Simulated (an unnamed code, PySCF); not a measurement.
# How long does CCSD(T) take for C4H7F3O2?

C4H7F3O2 (SMILES COC(C)(F)OC(F)F) has 16 atoms, and is taken here as neutral and with spin multiplicity 1. A run at the CCSD(T)/def2-SVP level (161 basis functions) finished in 70 s in the unnamed code, on 4 threads of an Arm Neoverse V2.

Neighbour distances: C–F 1.34 to 1.40 Å, C–O 1.35 to 1.43 Å, C–C 1.51 Å, C–H 1.10 Å. Single points, run with the unnamed code. Each one ran with 4 threads of an Arm Neoverse V2.
- MP2 (def2-TZVPP, 377 functions; 9 frozen orbitals): 9.3 s; energy −605.74141 hartree, correlation energy −1.88399 hartree
- CCSD(T) (def2-SVP, 161 functions; 9 frozen orbitals): 70 s; energy −604.68546 hartree, correlation energy −1.55615 hartree

No ratio is drawn from the two times, since the runs differ in settings.

Another geometry was used too. Neighbour distances: C–F 1.33 to 1.38 Å, C–O 1.35 to 1.42 Å, C–C 1.51 Å, C–H 1.10 Å. TDDFT calculation with polarisability, computed with PySCF 2.14.0 (with in-house routines). Settings: def2-SVPD (251 functions); density fitting; continuum solvent, water; CAM-B3LYP (6 singlets) on 1 thread of an Intel Xeon Platinum 8488C (Sapphire Rapids). Result: lowest singlet excitation 8.67 eV, HOMO–LUMO gap 11.72 eV.

Another geometry was used too. Neighbour distances: C–F 1.34 to 1.40 Å, C–O 1.34 to 1.43 Å, C–C 1.52 Å, C–H 1.09 to 1.10 Å. Single point, run with the unnamed code. Settings: def2-SVP (161 functions); no search from other starts. r²SCAN-D4 took 1.9 s on 4 threads of an Arm Neoverse V2. Result: energy −605.87491 hartree.

The CCSD(T)/def2-SVP run was launched with `dft run input.yaml --threads 4 --pin off --max-ram 7830MiB --events-out events.jsonl --progress --plain --runs-dir runs`.

Each time is the wall time of a single run on a shared host, where other jobs can slow it. The unnamed code was a development build of December 2026, and later builds may differ in speed. Unless noted, its times include a search for a lower state from other starts. The results hold for the settings shown, and need not be converged.
